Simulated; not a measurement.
# C6H7ClS at 4 levels of theory: results, times and hardware

C6H7ClS (SMILES CCc1sccc1Cl) has 15 atoms, and is taken here as neutral and with spin multiplicity 1. A run at the CCSD(T)/def2-SVP level (155 basis functions) took 50 s, on 4 threads of an Arm Neoverse V1. Every run below took under a minute.

Neighbour distances: C–Cl 1.74 Å, C–S 1.72 to 1.73 Å, C–C 1.37 to 1.53 Å, C–H 1.09 to 1.10 Å. Single points, computed with an electronic-structure code. Each one ran with 4 threads of an Arm Neoverse V1.
- PBE0 (def2-SVPD, 230 functions; also forces): 8.7 s; energy −1090.25771 hartree, HOMO–LUMO gap 6.02 eV, dipole 1.05 D
- MP2 (def2-TZVPP, 368 functions; 16 frozen orbitals): 18 s; energy −1089.75337 hartree, correlation energy −1.34986 hartree
- CCSD(T) (def2-SVP, 155 functions; 16 frozen orbitals): 50 s; energy −1089.03844 hartree, correlation energy −1.18708 hartree

No ratio to PBE0/def2-SVPD is drawn for MP2/def2-TZVPP or CCSD(T)/def2-SVP, since the runs differ in settings.

Another geometry was used too. Neighbour distances: C–Cl 1.72 Å, C–S 1.72 to 1.73 Å, C–C 1.35 to 1.53 Å, C–H 1.07 to 1.09 Å. Single point, run with an electronic-structure code. Settings: def2-SVP (155 functions); no search from other starts. r²SCAN-D4 took 2.7 s on 4 threads of an Arm Neoverse V1. Result: energy −1090.60840 hartree.

The CCSD(T)/def2-SVP run was launched with `dft run input.yaml --threads 4 --pin off --max-ram 7830MiB --events-out events.jsonl --progress --plain --runs-dir runs`.

Times are wall-clock times, each measured once on a host shared with other jobs, which makes it rough. The program was a development build of December 2026, and later builds may differ in speed. Unless noted, its times include a search for a lower state from other starts. The results hold for the settings shown, and need not be converged.
